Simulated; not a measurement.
How long does PBE0 take for C12H18?

C12H18 (SMILES C=CC12CC3CC(CC(C3)C1)C2) has 30 atoms, and is taken here as neutral and with spin multiplicity 3, which need not be its ground state. A run at the PBE0-D4/def2-SVP level (258 basis functions) finished in 27 s, on 4 threads of an Arm Neoverse V1. Every run below took under a minute.

Neighbour distances: C–C 1.34 to 1.55 Å, C–H 1.09 to 1.11 Å. Single points, computed with an electronic-structure code. Settings: def2-SVP (258 functions); unrestricted; no search from other starts. Each run used 4 threads of an Arm Neoverse V1.

Method   Energy (hartree)  Wall time  Notes
PBE-D4   −467.01759        13 s       started from an earlier run
PBE0-D4  −467.11067        27 s

No ratio is drawn from the two times, since the runs differ in settings.

The PBE0-D4 run was launched with:
    dft run in.yaml --threads 4 --pin off --events-out ev --progress --plain --max-ram 6963MiB

Times are wall-clock times, each measured once on a shared host, where other jobs can slow it. The times of the program are those of a development build of December 2026. The results hold for the settings shown, and need not be converged.
